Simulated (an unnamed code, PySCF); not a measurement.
# The cost of calculations on C2H3IO

C2H3IO (SMILES OC=CI) has 7 atoms, and is taken here as neutral and with spin multiplicity 1. A run at the CCSD(T)/def2-TZVPP level (185 basis functions) took 1.9 min in the unnamed code, on 2 threads of an Arm Neoverse V1. Every run below took under five minutes.

Neighbour distances include: C–I 2.08 Å, C–O 1.34 Å, C–C 1.33 Å, O–H 0.97 Å. Single points, run with the unnamed code. Settings: core potential. Each run used 2 threads of an Arm Neoverse V1.

| Method | Basis | Energy (hartree) | Correlation energy (hartree) | HOMO–LUMO gap (eV) | Dipole (D) | Wall time | Notes |
| --- | --- | --- | --- | --- | --- | --- | --- |
| LDA | def2-TZVPP (185 functions) | −449.31801 | – | 3.93 | – | 1.4 s |  |
| revPBE-D4 | def2-TZVPP (185 functions) | −451.00261 | – | 3.98 | – | 2.3 s |  |
| B97M-V | def2-TZVPP (185 functions) | −450.95055 | – | 4.50 | – | 12 s |  |
| r²SCAN-D4 | def2-TZVPP (185 functions) | −451.02139 | – | 4.42 | 0.59 | 5.5 s | also forces |
| CAM-B3LYP-D4 | def2-TZVPP (185 functions) | −450.92655 | – | 8.34 | – | 3.6 s |  |
| HSE06-D4 | def2-TZVPP (185 functions) | −450.82165 | – | 5.24 | – | 3.2 s |  |
| PBE0-D4 | def2-TZVPP (185 functions) | −450.83117 | – | 6.01 | – | 2.9 s |  |
| PBE-QIDH | def2-TZVPP (185 functions) | −450.64888 | – | – | – | 6.0 s | 7 frozen orbitals |
| MP2 | def2-QZVPP (343 functions) | −450.31794 | −1.27128 | – | – | 18 s | 7 frozen orbitals |
| RPA@PBE | def2-TZVPP (185 functions) | −450.49264 | −1.49876 | – | – | 7.0 s | 7 frozen orbitals |
| CCSD(T) | def2-TZVPP (185 functions) | −450.11868 | −1.08043 | – | – | 1.9 min | 7 frozen orbitals |

On like hardware and at like settings, PBE-QIDH/def2-TZVPP took about 4.5 times as long as LDA/def2-TZVPP, RPA@PBE/def2-TZVPP about 5.2 times and CCSD(T)/def2-TZVPP about 84 times. No ratio to LDA/def2-TZVPP is drawn for r²SCAN-D4/def2-TZVPP or MP2/def2-QZVPP, since the runs differ in settings.

Neighbour distances include: C–I 2.08 Å, C–O 1.34 Å, C–C 1.33 Å, O–H 0.97 Å. Single points, run with PySCF 2.14.0. Settings: core potential. Each run used 1 thread of an Intel Xeon at 2.7 GHz.

| Method | Basis | Energy (hartree) | Correlation energy (hartree) | HOMO–LUMO gap (eV) | Dipole (D) | Notes |
| --- | --- | --- | --- | --- | --- | --- |
| PBE | def2-SVPD (122 functions) | −450.62237 | – | 3.93 | 0.58 | also forces |
| HF | def2-TZVP (161 functions) | −449.03587 | – | 11.87 | 0.86 | also forces |
| B3LYP | def2-SVP (83 functions) | −450.89054 | – | 5.65 | 0.39 | also forces |
| MP2 | def2-TZVP (161 functions) | −450.08688 | −1.05101 | – | – | 7 frozen orbitals; also forces |
| CCSD(T) | def2-SVP (83 functions) | −449.46266 | −0.61743 | – | – | 7 frozen orbitals |

The CCSD(T)/def2-TZVPP run was launched with `dft run in.yaml --threads 2 --pin off --events-out ev --progress --plain --max-ram 4352MiB`.

Times are wall-clock times, each measured once on a host shared with other jobs, which makes it rough. The times of the unnamed code are those of a development build of December 2026. Unless noted, its times include a search for a lower state from other starts. The results hold for the settings shown, and need not be converged.
